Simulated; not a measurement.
# The cost of calculations on CH4F3NTi

CH4F3NTi has 10 atoms, and is taken here with a charge of −1 and with spin multiplicity 2. A run at the r²SCANh/ANO-RCC-VTZP level (265 basis functions) finished in 2.9 min, on 4 threads of an Arm Neoverse V2.

Neighbour distances include: Ti–F 1.75 to 1.76 Å, Ti–N 1.85 Å, Ti–C 2.93 Å, C–N 1.45 Å. Single points, computed with an electronic-structure code. Each run used 4 threads of an Arm Neoverse V2.
- LDA (cc-pVDZ, 133 functions; unrestricted; also forces): 5.5 s; energy −1239.80928 hartree
- r²SCANh (ANO-RCC-VTZP, 265 functions; restricted open-shell): 2.9 min; energy −1249.16419 hartree

No ratio is drawn from the two times, since the runs differ in settings.

The r²SCANh/ANO-RCC-VTZP run was launched with `dft run in.yaml --threads 4 --pin off --events-out ev --progress --plain --max-ram 11315MiB`.

Times are wall-clock times, each measured once on a host shared with other jobs, which makes it rough. The program was a development build of December 2026, and later builds may differ in speed. Unless noted, its times include a search for a lower state from other starts. Results belong to these settings; their convergence is not shown here.
